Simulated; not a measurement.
# The cost of calculations on La16O24F

The system is a supercell of composition La16O24F with a charge of −1 per cell. A run at the HSE06 level (41 atoms, 1×1×1 shifted k mesh) took 3.9 min, on 8 threads of an AMD EPYC 7R43 (Zen 3). Every run below took under five minutes.

Cell: 41 atoms, edges of 7.881, 7.881 and 12.376 Å, angles of 90°, 90° and 120°, 16.24 Å³ per atom. Single points with forces, run with an electronic-structure code. Settings: no spin polarisation. Each one ran with 8 threads of an AMD EPYC 7R43 (Zen 3).
- LDA (plane waves to 420 eV with PAW (an earlier set); 1×1×1 shifted mesh): 14 s; gap 3.97 eV, largest force 0.281 eV/Å
- PBE (plane waves to 420 eV with PAW (an earlier set); 2×2×2 shifted mesh): 48 s; gap 3.98 eV, largest force 0.166 eV/Å
- r²SCAN (plane waves to 500 eV with PAW (an earlier set); 1×1×1 shifted mesh): 25 s; gap 4.48 eV, largest force 0.042 eV/Å
- HSE06 (plane waves to 420 eV with PAW (an earlier set); 1×1×1 shifted mesh): 3.9 min; gap 5.60 eV, largest force 0.189 eV/Å

With matching settings and hardware, HSE06 took about 16 times as long as LDA. No ratio to LDA is drawn for r²SCAN, since the runs differ in settings. The gap is 1.63 eV wider with HSE06 than with LDA.

The HSE06 run was launched with `dft run input.yaml --threads 8 --pin off --max-ram 18841MiB --backend cpu --events-out ev --progress --plain --runs-dir out`.

Each time is the wall time of a single run on a host shared with other jobs, which makes it rough. The times of the program are those of a development build of December 2026. Gaps lie between the cell's highest filled and lowest empty level on the k mesh. The 1×1×1 mesh is coarse, and a denser one would cost more. Results belong to these settings; their convergence is not shown here.
